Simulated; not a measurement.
# Ga3H at 10 levels of theory: results, times and hardware

Ga3H has 4 atoms, and is taken here with a charge of +1 and with spin multiplicity 2. A run at the CCSDT(Q)/cc-pVTZ level (143 basis functions) finished in 30 s, on one NVIDIA H100 GPU and 2 threads of an AMD EPYC 7R13 (Zen 3).

Neighbour distances: Ga–Ga 2.70 Å, Ga–H 1.63 Å. Single points, computed with an electronic-structure code. Settings: cc-pVTZ (143 functions); unrestricted.

| Method | Energy (hartree) | Correlation energy (hartree) | Wall time | Hardware | Notes |
| --- | --- | --- | --- | --- | --- |
| PBE | −5774.13694 | – | 4.6 s | 1 × NVIDIA H100 + 2 threads, AMD EPYC 7R13 (Zen 3) |  |
| r²SCAN | −5774.96215 | – | 3.6 s | 1 × NVIDIA H100 + 2 threads, AMD EPYC 7R13 (Zen 3) | also forces |
| HF | −5770.21900 | – | 48 s | 1 thread, AMD EPYC 7R13 (Zen 3) |  |
| B3LYP | −5775.16946 | – | 2.0 s | 1 × NVIDIA H100 + 2 threads, AMD EPYC 7R13 (Zen 3) |  |
| r²SCAN0 | −5774.88627 | – | 2.4 s | 1 × NVIDIA H100 + 2 threads, AMD EPYC 7R13 (Zen 3) |  |
| ωB97M-V | −5774.69805 | – | 2.9 s | 1 × NVIDIA H100 + 2 threads, AMD EPYC 7R13 (Zen 3) | also forces |
| B2PLYP | −5773.77048 | – | 2.2 s | 1 × NVIDIA H100 + 2 threads, AMD EPYC 7R13 (Zen 3) | 42 frozen orbitals |
| RPA@PBE | −5770.48155 | −0.32571 | 4.3 s | 1 × NVIDIA H100 + 2 threads, AMD EPYC 7R13 (Zen 3) | 42 frozen orbitals |
| CCSD(T) | −5770.39994 | −0.18094 | 31 s | 1 × NVIDIA H100 + 2 threads, AMD EPYC 7R13 (Zen 3) | 42 frozen orbitals; also forces |
| CCSDT(Q) | −5770.40188 | −0.18288 | 30 s | 1 × NVIDIA H100 + 2 threads, AMD EPYC 7R13 (Zen 3) | 42 frozen orbitals |

No ratio to PBE is drawn for the higher levels, because of different settings or searches for a lower state. ⟨S²⟩ of the unrestricted determinant reaches 0.90, against 0.75 for a pure spin state. CCSDT(Q) lies 1.94 millihartree below CCSD(T).

The CCSDT(Q) run was launched with `dft run in.yaml --threads 2 --pin off --events-out ev --progress --plain --max-ram 16896MiB --backend cuda --devices 0, --max-vram 18GiB`.

Times are wall-clock times, each measured once on a host shared with other jobs, which makes it rough. Other jobs may have used the GPU too. The program was a development build of December 2026, and later builds may differ in speed. Unless noted, its times include a search for a lower state from other starts. Results belong to these settings; their convergence is not shown here.
